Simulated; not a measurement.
# What revPBE and ωB97X-V cost for CH7ClOSi2

CH7ClOSi2 has 12 atoms, and is taken here with a charge of +1 and with spin multiplicity 2. A run at the ωB97X-V/aug-cc-pVDZ level (190 basis functions) needed 66 s, on 4 threads of an Arm Neoverse V1. Every run below took under five minutes.

Neighbour distances include: Si–Si 2.25 Å, C–Cl 1.76 Å, Si–C 1.83 Å, C–O 1.32 Å. The geometry need not be a minimum. Single point with forces, computed with an electronic-structure code. Settings: aug-cc-pVDZ (190 functions); unrestricted. ωB97X-V took 66 s on 4 threads of an Arm Neoverse V1. Result: energy −1156.12873 hartree.

Another geometry was used too. Neighbour distances include: Si–Si 2.32 Å, C–Cl 1.84 Å, Si–C 1.89 Å, C–O 1.33 Å. The geometry need not be a minimum. Single point, computed with an electronic-structure code. Settings: def2-SVPD (174 functions); unrestricted; no search from other starts. revPBE took 2.5 s on 4 threads of an Arm Neoverse V1. Result: energy −1155.71298 hartree.

The ωB97X-V/aug-cc-pVDZ run was launched with `dft run in.yaml --threads 4 --pin off --events-out ev --progress --plain --max-ram 10444MiB`.

Times are wall-clock times, each measured once on a host shared with other jobs, which makes it rough. The times of the program are those of a development build of December 2026. Unless noted, its times include a search for a lower state from other starts. The results hold for the settings shown, and need not be converged.
